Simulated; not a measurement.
# What PBE and r²SCAN cost for Al2H

The system is a crystal of composition Al2H. A run at the r²SCAN level (3 atoms, 12×12×12 k mesh) finished in 14 s, on 1 thread of an Arm Neoverse V2. Every run below took under a minute.

Cell: 3 atoms, space group R3m, edges of 5.700 Å, angles of 28.8°, 12.63 Å³ per atom. Single points with forces and stress, run with an electronic-structure code. Settings: a 12×12×12 k mesh; no spin polarisation. Each run used 1 thread of an Arm Neoverse V2.
- PBE (plane waves to 420 eV with PAW; also bands on a path, DOS, Bader charges, populations and fields on a grid): 40 s; no gap, pressure 0.0 GPa, largest force 0.003 eV/Å
- r²SCAN (plane waves to 500 eV with PAW): 14 s; no gap, pressure −2.5 GPa, largest force 0.168 eV/Å

No ratio is drawn from the two times, since the runs differ in settings.

The r²SCAN run was launched with `dft run input.yaml --threads 1 --pin off --max-ram 2560MiB --backend cpu --events-out ev --progress --plain --runs-dir out`.

Times are wall-clock times, each measured once on a shared host, where other jobs can slow it. The program was a development build of December 2026, and later builds may differ in speed. Results belong to these settings; their convergence is not shown here.
